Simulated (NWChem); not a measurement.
# CH3ClFOSi at 2 levels of theory: results, times and hardware

CH3ClFOSi (SMILES CO[Si](F)Cl) has 8 atoms, and is taken here as neutral and with spin multiplicity 2. A run at the B3LYP/6-31G* level (89 basis functions) took 52 s in NWChem, on 1 thread of an AMD EPYC 9R45 (Zen 5). Every run below took under a minute.

Neighbour distances include: Si–Cl 2.06 Å, Si–F 1.59 Å, Si–O 1.62 Å, C–O 1.41 Å. Single points with forces, computed with NWChem 7.3.0. Settings: unrestricted. Each one ran with 1 thread of an AMD EPYC 9R45 (Zen 5).
- HF (3-21G, 59 functions): 5.4 s; energy −957.54245 hartree, dipole 3.62 D
- B3LYP (6-31G*, 89 functions; Cartesian functions): 52 s; energy −964.75603 hartree, dipole 2.54 D

No cost ratio is given, since the runs differ in settings.

The B3LYP/6-31G* run was launched with `python run.py`.

Times are wall-clock times, each measured once on a host shared with other jobs, which makes it rough. Results belong to these settings; their convergence is not shown here.
